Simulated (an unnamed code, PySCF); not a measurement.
C5H5Cl2F: results and run times by method

C5H5Cl2F (SMILES C=C(CCl)C(Cl)=CF) has 13 atoms, and is taken here as neutral and with spin multiplicity 1. A run at the CCSD(T)/def2-SVP level (145 basis functions) needed 34 s in the unnamed code, on 4 threads of an Arm Neoverse V1.

Neighbour distances: C–Cl 1.73 to 1.80 Å, C–F 1.34 Å, C–C 1.33 to 1.50 Å, C–H 1.08 to 1.09 Å. TDDFT calculations with polarisability, computed with PySCF 2.14.0 (with in-house routines). Settings: def2-SVPD (217 functions); density fitting. Hardware for each run: 1 thread of an Arm Neoverse V2.

Method  Lowest singlet excitation (eV)  HOMO–LUMO gap (eV)  Notes
KT2     4.68                            3.78                1 singlet and 2 triplets; Tamm–Dancoff; continuum solvent, chloroform
PBE0    5.22                            5.66                6 singlets and 2 triplets; also fields on a grid

Another geometry was used too. Neighbour distances: C–Cl 1.74 to 1.82 Å, C–F 1.32 Å, C–C 1.35 to 1.50 Å, C–H 1.09 to 1.10 Å. Single points, run with the unnamed code. Each run used 4 threads of an Arm Neoverse V1.

Method   Basis                       Energy (hartree)  Correlation energy (hartree)  Wall time  Notes
MP2      def2-TZVPP (340 functions)  −1212.20281       −1.43289                      11 s       16 frozen orbitals
CCSD(T)  def2-SVP (145 functions)    −1211.33277       −1.21984                      34 s       16 frozen orbitals

No ratio is drawn from the two times, since the runs differ in settings.

Neighbour distances: C–Cl 1.73 to 1.80 Å, C–F 1.34 Å, C–C 1.33 to 1.50 Å, C–H 1.08 to 1.09 Å. Single point, computed with the unnamed code. Settings: def2-SVP (145 functions); no search from other starts. r²SCAN-D4 took 2.1 s on 4 threads of an Arm Neoverse V1. Result: energy −1213.00967 hartree.

The CCSD(T)/def2-SVP run was launched with:
    dft run input.yaml --threads 4 --pin off --max-ram 7830MiB --events-out events.jsonl --progress --plain --runs-dir runs

Each time is the wall time of a single run on a host shared with other jobs, which makes it rough. The times of the unnamed code are those of a development build of December 2026. Unless noted, its times include a search for a lower state from other starts. The results hold for the settings shown, and need not be converged.
